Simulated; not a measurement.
# The cost of calculations on K7HfTa8O24

The system is a supercell of composition K7HfTa8O24 with a charge of +2 per cell. A run at the HSE06 level (40 atoms, 1×1×1 shifted k mesh) needed 3.2 min, on 7 threads of an Arm Neoverse V2. Every run below took under five minutes.

Cell: 40 atoms, edges of 7.971 Å, angles of 90°, 12.66 Å³ per atom. Single point with forces, populations and analysis of states, run with an electronic-structure code. Settings: plane waves to 420 eV with PAW; a 1×1×1 shifted k mesh; spin-polarised; symmetry off. HSE06 took 3.2 min on 7 threads of an Arm Neoverse V2. Result: gap 0.96 eV, largest force 0.258 eV/Å, net moment 1.00 μB.

At one k point in this cell, the results of HSE06 may be off.

Starting cell: 40 atoms, edges of 7.971 Å, angles of 90°, 12.66 Å³ per atom. Its atoms' positions may differ from those above. Relaxation of the atoms, run with an electronic-structure code. Further output: populations. Settings: plane waves to 420 eV with PAW; a 1×1×1 shifted k mesh; spin-polarised; symmetry off. PBEsol took 1.9 min on 7 threads of an Arm Neoverse V2. Result: gap 0.26 eV, net moment 1.00 μB.

The HSE06 run was launched with `dft run in.yaml --threads 7 --pin off --max-ram 13300MiB --runs-dir r --events-out ev --progress --plain`.

Each time is the wall time of a single run on a host shared with other jobs, which makes it rough. The program was a development build of December 2026, and later builds may differ in speed. With spin, its times can include a search for a lower state. Gaps lie between the cell's highest filled and lowest empty level on the k mesh. The 1×1×1 mesh is coarse, and a denser one would cost more. The results hold for the settings shown, and need not be converged.
